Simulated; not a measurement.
# Timings for C5H11NS: r²SCAN, CCSD(T) and more

C5H11NS (SMILES CC(C)=C(S)CN) has 18 atoms, and is taken here as neutral and with spin multiplicity 1. A run at the CCSD(T)/def2-SVP level (157 basis functions) took 2.5 min, on 2 threads of an Arm Neoverse N1. Every run below took under five minutes.

Neighbour distances include: C–S 1.78 Å, C–N 1.45 Å, C–C 1.35 to 1.51 Å, S–H 1.36 Å. Single points, computed with an electronic-structure code. Hardware for each run: 2 threads of an Arm Neoverse N1.

| Method | Basis | Energy (hartree) | Correlation energy (hartree) | Wall time | Notes |
| --- | --- | --- | --- | --- | --- |
| MP2 | def2-TZVPP (382 functions) | −649.05199 | −1.25224 | 40 s | 11 frozen orbitals |
| CCSD(T) | def2-SVP (157 functions) | −648.51219 | −1.12627 | 2.5 min | 11 frozen orbitals |

No ratio is drawn from the two times, since the runs differ in settings.

Another geometry was used too. Neighbour distances include: C–S 1.78 Å, C–N 1.46 Å, C–C 1.33 to 1.51 Å, S–H 1.33 Å. Single point, computed with an electronic-structure code. Settings: def2-SVP (157 functions); no search from other starts. r²SCAN-D4 took 6.9 s on 2 threads of an Arm Neoverse N1. Result: energy −649.58170 hartree, HOMO–LUMO gap 4.68 eV.

The CCSD(T)/def2-SVP run was launched with `dft run input.yaml --threads 2 --pin off --max-ram 5220MiB --events-out events.jsonl --progress --plain --runs-dir runs`.

Each time is the wall time of a single run on a host shared with other jobs, which makes it rough. The program was a development build of December 2026, and later builds may differ in speed. Unless noted, its times include a search for a lower state from other starts. Results belong to these settings; their convergence is not shown here.
